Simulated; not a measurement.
Hf31WO64 at 3 levels of theory: results, times and hardware

The system is a supercell of composition Hf31WO64 with a charge of +2 per cell. A run at the HSE06 level (96 atoms, 1×1×1 k mesh) needed 36 s, on one NVIDIA H100 GPU and 4 threads of an AMD EPYC 7R13 (Zen 3), building on an earlier run. Every run below took under a minute.

Cell: 96 atoms, edges of 10.589, 11.438 and 10.203 Å, angles of 90°, 90° and 62.4°, 11.41 Å³ per atom. Single points with forces, run with an electronic-structure code. Settings: a 1×1×1 k mesh; no spin polarisation. Hardware for each run: one NVIDIA H100 GPU and 4 threads of an AMD EPYC 7R13 (Zen 3).

Method  Basis                         Gap (eV)  Largest force (eV/Å)  Wall time  Notes
PBE     PAW (an earlier set), 420 eV  2.62      0.030                 7.7 s      started from an earlier run
r²SCAN  PAW (an earlier set), 500 eV  2.91      0.367                 6.0 s
HSE06   PAW (an earlier set), 420 eV  3.97      0.826                 36 s       started from an earlier run; also populations and analysis of states

No ratio to PBE is drawn for r²SCAN or HSE06, since the runs differ in settings. From PBE to HSE06 the gap goes from 2.62 to 3.97 eV.

Times are wall-clock times, each measured once on a shared host, where other jobs can slow it. Other jobs may have used the GPU too. The times of the program are those of a development build of December 2026. Gaps lie between the cell's highest filled and lowest empty level on the k mesh. The results hold for the settings shown, and need not be converged.
